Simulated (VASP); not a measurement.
# NiCl: results and run times by method

The system is a crystal of composition NiCl. A run at the r²SCAN+U level (4 atoms, 6×6×6 k mesh) finished in 40 min in VASP, with 1 MPI rank on an Intel Xeon.

Cell: 4 atoms, space group Fm-3m, edges of 6.203, 3.581 and 3.581 Å, angles of 90°, 90° and 54.7°, 16.24 Å³ per atom. Single point with populations, run with VASP 6.6.1. Settings: plane waves to 660 eV with PAW (Cl, Ni); a 6×6×6 k mesh; spin-polarised; symmetry off. r²SCAN+U (U = 2.49 eV on Ni) took 40 min with 1 MPI rank on an Intel Xeon. Result: no gap, pressure −3.7 GPa, net moment 2.02 μB.

The time of r²SCAN+U includes a first step with PBE, which took 7.1 min.

Another cell: 2 atoms, space group Fm-3m, edges of 3.745 Å, angles of 60°, 18.57 Å³ per atom. Single point, computed with VASP 6.6.1. Settings: plane waves to 600 eV with PAW (Cl, Ni); an 11×11×11 k mesh; no spin polarisation. PBE took 34 s with 1 MPI rank on an Intel Xeon Platinum 8259CL (Cascade Lake). Result: no gap, pressure −9.2 GPa.

Each step of the r²SCAN+U run was launched with `mpirun -np 1 vasp_std > vasp.out`.

Each time is the wall time of a single run on a host shared with other jobs, which makes it rough. The results hold for the settings shown, and need not be converged.
